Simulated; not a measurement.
# What r²SCAN and CCSD(T) cost for C2H10OSi3

C2H10OSi3 (SMILES C[SiH]([SiH3])[SiH2]C=O) has 16 atoms, and is taken here as neutral and with spin multiplicity 1. A run at the CCSD(T)/def2-SVP level (146 basis functions) needed 32 s, on 2 threads of an Arm Neoverse V2. Every run below took under a minute.

Neighbour distances include: Si–Si 2.35 Å, Si–C 1.89 to 1.94 Å, C–O 1.21 Å, Si–H 1.50 Å. Single points, computed with an electronic-structure code. Each run used 2 threads of an Arm Neoverse V2.

| Method | Basis | Energy (hartree) | Correlation energy (hartree) | Wall time | Notes |
| --- | --- | --- | --- | --- | --- |
| MP2 | def2-TZVPP (359 functions) | −1024.23143 | −0.94022 | 16 s | 18 frozen orbitals |
| CCSD(T) | def2-SVP (146 functions) | −1023.67148 | −0.86769 | 32 s | 18 frozen orbitals |

No ratio is drawn from the two times, since the runs differ in settings.

Another geometry was used too. Neighbour distances include: Si–Si 2.32 to 2.33 Å, Si–C 1.91 to 1.92 Å, C–O 1.21 Å, Si–H 1.46 to 1.48 Å. Single point, run with an electronic-structure code. Settings: def2-SVP (146 functions); no search from other starts. r²SCAN-D4 took 3.3 s on 2 threads of an Arm Neoverse V2. Result: energy −1025.34486 hartree, HOMO–LUMO gap 3.36 eV.

The CCSD(T)/def2-SVP run was launched with `dft run input.yaml --threads 2 --pin off --max-ram 5220MiB --events-out events.jsonl --progress --plain --runs-dir runs`.

Each time is the wall time of a single run on a shared host, where other jobs can slow it. The program was a development build of December 2026, and later builds may differ in speed. Unless noted, its times include a search for a lower state from other starts. The results hold for the settings shown, and need not be converged.
